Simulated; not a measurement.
# SiNH4F: results and run times by method

SiNH4F has 7 atoms, and is taken here with a charge of −1 and with spin multiplicity 2. A run at the MP2/def2-TZVP level (123 basis functions) finished in 2.5 s, on 1 thread of an Arm Neoverse V1. Every run below took under a minute.

Neighbour distances: Si–F 1.74 Å, Si–N 1.90 Å, Si–H 1.53 Å, N–H 1.03 Å. Single points, run with an electronic-structure code. Settings: def2-TZVP (123 functions); unrestricted. Each run used 1 thread of an Arm Neoverse V1.

| Method | Energy (hartree) | Correlation energy (hartree) | Wall time | Notes |
| --- | --- | --- | --- | --- |
| PBE | −446.29640 | – | 3.6 s |  |
| r²SCAN | −446.51228 | – | 6.9 s |  |
| HF | −445.23915 | – | 1.8 s |  |
| B3LYP | −446.63792 | – | 4.5 s |  |
| ωB97M-V | −446.53035 | – | 17 s |  |
| MP2 | −445.84186 | −0.60270 | 2.5 s | 7 frozen orbitals |

No ratio to PBE is drawn for the higher levels, because of searches for a lower state.

The MP2 run was launched with `dft run molecule.yaml --threads 1 --pin off --max-ram 3480MiB --events-out events.jsonl --progress --plain --runs-dir runs`.

Each time is the wall time of a single run on a shared host, where other jobs can slow it. The times of the program are those of a development build of December 2026. Unless noted, its times include a search for a lower state from other starts. Results belong to these settings; their convergence is not shown here.
